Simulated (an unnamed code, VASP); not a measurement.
# How long does r²SCAN take for CaCdF4?

The system is a crystal of composition CaCdF4. A relaxation of cell and atoms at the r²SCAN+rVV10 level (6 atoms, 4×4×6 k mesh) finished in 42 min in VASP, with 1 MPI rank on an Intel Xeon.

Starting cell: 6 atoms, space group Cmmm, edges of 5.127, 5.127 and 3.528 Å, angles of 90°, 90° and 90.6°, 15.45 Å³ per atom. Relaxation of cell and atoms, run with VASP 6.6.1. Settings: plane waves to 660 eV with PAW (Ca_sv, Cd, F); a 4×4×6 k mesh; no spin polarisation. r²SCAN+rVV10 took 42 min with 1 MPI rank on an Intel Xeon. Result: relaxed volume 15.47 Å³/atom, gap 5.15 eV.

The time of r²SCAN+rVV10 includes a first relaxation with PBE, which took 6.5 min.

Starting cell: 12 atoms, space group P1, edges of 5.145, 5.080 and 7.198 Å, angles of 89.6°, 90.1° and 90.5°, 15.68 Å³ per atom. Relaxation of cell and atoms, computed with the unnamed code. Further output: fields on a grid. Settings: plane waves to 420 eV with PAW; a 4×4×4 k mesh; no spin polarisation; PBEsol. Result: relaxed volume 15.45 Å³/atom, gap 4.46 eV.

Each step of the r²SCAN+rVV10 run was launched with `mpirun -np 1 vasp_std > vasp.out`.

Each time is the wall time of a single run on a host shared with other jobs, which makes it rough. The unnamed code was a development build of December 2026. Gaps are read on the k mesh, which can miss the band edges. Results belong to these settings; their convergence is not shown here.
